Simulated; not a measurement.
# BaY at 3 levels of theory: results, times and hardware

The system is a crystal of composition BaY. A run at the r²SCAN level (2 atoms, 11×11×8 k mesh) finished in 52 s, on 1 thread of an Intel Xeon at 2.5 GHz (Skylake/Cascade Lake).

Cell: 2 atoms, space group P4/mmm, edges of 3.853, 3.853 and 5.779 Å, angles of 90°, 42.90 Å³ per atom. Single points with forces, stress and bands on a path, run with an electronic-structure code. Settings: an 11×11×8 k mesh; no spin polarisation. Each run used 1 thread of an Intel Xeon at 2.5 GHz (Skylake/Cascade Lake).

| Method | Basis | Gap (eV) | Pressure (GPa) | Wall time | Notes |
| --- | --- | --- | --- | --- | --- |
| LDA | all-electron LAPW | none | −2.4 | 78 s |  |
| PBEsol | all-electron LAPW | none | −1.4 | 78 s |  |
| r²SCAN | PAW, 500 eV | none | 0.5 | 52 s | also field gradients |

No ratio to LDA is drawn for r²SCAN, since the runs differ in settings.

The r²SCAN run was launched with `dft run input.yaml --threads 1 --pin off --max-ram 2048MiB --backend cpu --events-out ev --progress --plain --runs-dir out`.

Each time is the wall time of a single run on a host shared with other jobs, which makes it rough. The program was a development build of December 2026, and later builds may differ in speed. Results belong to these settings; their convergence is not shown here.
